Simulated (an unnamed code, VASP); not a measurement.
# The cost of calculations on ZnCSb2

The system is a crystal of composition ZnCSb2. A run at the r²SCAN level (4 atoms, 8×8×8 k mesh) finished in 23 min in VASP, with 1 MPI rank on an AMD EPYC (Zen 5).

Cell: 4 atoms, space group R3m, edges of 7.017 Å, angles of 32.5°, 22.14 Å³ per atom. Single points with forces and stress, run with VASP 6.6.1. Settings: an 8×8×8 k mesh; no spin polarisation. Each one ran with 1 MPI rank on an AMD EPYC (Zen 5).
- PBE (plane waves to 600 eV with PAW (C, Sb, Zn)): 4.7 min; no gap, pressure 2.0 GPa, largest force 0.163 eV/Å
- PBEsol (plane waves to 600 eV with PAW (C, Sb, Zn)): 5.0 min; no gap, pressure −1.1 GPa, largest force 0.136 eV/Å
- r²SCAN (plane waves to 660 eV with PAW (C, Sb, Zn)): 23 min; no gap, pressure 0.1 GPa, largest force 0.059 eV/Å

No ratio to PBE is drawn for r²SCAN, since the runs differ in settings. The time of r²SCAN includes a first step with PBE, which took 5.9 min.

Starting cell: 8 atoms, space group R3m, edges of 13.364 Å, angles of 16.7°, 21.50 Å³ per atom. Relaxation of cell and atoms, run with the unnamed code. Settings: plane waves to 500 eV with PAW; an 8×8×8 k mesh; no spin polarisation; r²SCAN+rVV10 on 4 threads of an AMD EPYC 7R43 (Zen 3). Result: relaxed volume 21.74 Å³/atom, no gap.

Each step of the r²SCAN run was launched with `mpirun -np 1 vasp_std > vasp.out`.

Each time is the wall time of a single run on a shared host, where other jobs can slow it. The results hold for the settings shown, and need not be converged.
